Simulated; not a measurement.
# BSiN2H4: results and run times by method

BSiN2H4 has 8 atoms, and is taken here with a charge of +1 and with spin multiplicity 1. A run at the CCSD(T)/def2-TZVP level (154 basis functions) needed 6.0 s, on 2 threads of an AMD EPYC 9R45 (Zen 5).

Neighbour distances include: Si–N 1.75 to 2.00 Å, B–Si 2.41 Å, B–N 1.41 to 1.54 Å, N–H 1.02 to 1.03 Å. Single points, run with an electronic-structure code. Hardware for each run: 2 threads of an AMD EPYC 9R45 (Zen 5).
- PBE0 (def2-TZVPD, 190 functions; also forces): 1.6 s; energy −425.84108 hartree, HOMO–LUMO gap 5.29 eV
- CCSD(T) (def2-TZVP, 154 functions; 8 frozen orbitals): 6.0 s; energy −425.39018 hartree, correlation energy −0.64041 hartree

No ratio is drawn from the two times, since the runs differ in settings.

Another geometry was used too. Neighbour distances include: Si–N 1.76 to 1.99 Å, B–Si 2.43 Å, B–N 1.39 to 1.53 Å, N–H 1.01 to 1.02 Å. Single point, run with an electronic-structure code. Settings: def2-SVP (80 functions); no search from other starts. r²SCAN-D4 took 0.50 s on 2 threads of an AMD EPYC 9R45 (Zen 5). Result: energy −425.75899 hartree, HOMO–LUMO gap 3.57 eV.

The CCSD(T)/def2-TZVP run was launched with `dft run input.yaml --threads 2 --pin off --max-ram 4350MiB --events-out events.jsonl --progress --plain --runs-dir runs`.

Times are wall-clock times, each measured once on a shared host, where other jobs can slow it. The times of the program are those of a development build of December 2026. Unless noted, its times include a search for a lower state from other starts. The results hold for the settings shown, and need not be converged.
